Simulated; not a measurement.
# Timings for Si5: LDA, CCSD(T) and more

Si5 has 5 atoms, and is taken here with a charge of −2 and with spin multiplicity 1. A run at the CCSD(T)/def2-TZVPPD level (240 basis functions) finished in 22 s, on 4 threads of an Arm Neoverse V2, building on an earlier run. Every run below took under a minute.

Neighbour distances: Si–Si 2.39 to 2.56 Å. Single points, computed with an electronic-structure code. Settings: no search from other starts; started from an earlier run. Each one ran with 4 threads of an Arm Neoverse V2.

| Method | Basis | Energy (hartree) | Correlation energy (hartree) | HOMO–LUMO gap (eV) | Wall time | Notes |
| --- | --- | --- | --- | --- | --- | --- |
| LDA | def2-TZVPD (215 functions) | −1441.76466 | – | 2.46 | 1.4 s |  |
| revPBE-D4 | def2-TZVPD (215 functions) | −1447.22365 | – | 2.48 | 2.5 s |  |
| r²SCAN-D4 | def2-TZVPD (215 functions) | −1447.35448 | – | 2.79 | 6.5 s |  |
| HSE06-D4 | def2-TZVPD (215 functions) | −1446.85977 | – | 2.99 | 3.8 s |  |
| PBE0-D4 | def2-TZVPD (215 functions) | −1446.89085 | – | 3.67 | 4.1 s |  |
| ωB97X-V | def2-TZVPD (215 functions) | −1447.20514 | – | 6.63 | 11 s |  |
| PBE-QIDH | def2-TZVPD (215 functions) | −1446.44216 | – | – | 7.0 s | 25 frozen orbitals |
| MP2 | def2-TZVPD (215 functions) | −1445.18052 | −0.62533 | – | 3.1 s | 25 frozen orbitals |
| RPA@PBE | def2-TZVPD (215 functions) | −1445.48393 | −0.98491 | – | 4.8 s | 25 frozen orbitals |
| CCSD(T) | def2-TZVPPD (240 functions) | −1445.23997 | −0.68460 | – | 22 s | 25 frozen orbitals |

No ratio to LDA/def2-TZVPD is drawn for the higher levels, because of different settings or a start from an earlier run. The highest filled level lies above zero in at least one run, where the extra charge is then held only by the finite basis.

The CCSD(T)/def2-TZVPPD run was launched with `dft run in.yaml --threads 4 --pin off --events-out ev --progress --plain --max-ram 3916MiB`.

Each time is the wall time of a single run on a shared host, where other jobs can slow it. The times of the program are those of a development build of December 2026. The results hold for the settings shown, and need not be converged.
